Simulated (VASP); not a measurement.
# Timings for Sr4Ti3Nb2O15: PBE and r²SCAN

The system is a periodic cell of composition Sr4Ti3Nb2O15. A run at the r²SCAN level (24 atoms, 5×5×5 k mesh) finished in 8.2 min in VASP, on one NVIDIA H100 GPU and 4 MPI ranks on an AMD EPYC 7R13 (Zen 3). Every run below took under ten minutes.

Cell: 24 atoms, space group R-3m, edges of 11.955 Å, angles of 27.2°, 13.11 Å³ per atom. Single points with forces, stress and field gradients, run with VASP 6.6.1. Settings: a 5×5×5 k mesh; no spin polarisation.

| Method | Basis | Gap (eV) | Pressure (GPa) | Largest force (eV/Å) | Wall time | Hardware |
| --- | --- | --- | --- | --- | --- | --- |
| PBE | PAW (Nb_sv, O, Sr_sv, Ti_sv), 520 eV | 1.66 | −2.5 | 0.372 | 8.2 min | 1 × NVIDIA H100 + 1 MPI rank, AMD EPYC 7R13 (Zen 3) |
| r²SCAN | PAW (Nb_sv, O, Sr_sv, Ti_sv), 580 eV | 2.04 | −6.3 | 0.413 | 8.2 min | 1 × NVIDIA H100 + 4 MPI ranks, AMD EPYC 7R13 (Zen 3) |

No cost ratio is given, since the runs differ in hardware and settings. The time of r²SCAN includes a first step with PBE, which took 3.8 min.

Each step of the r²SCAN run was launched with `mpirun -np 4 vasp_std > vasp.out`.

Each time is the wall time of a single run on a host shared with other jobs, which makes it rough. Other jobs may have used the GPU too. Gaps are read on the k mesh, which can miss the band edges. Results belong to these settings; their convergence is not shown here.
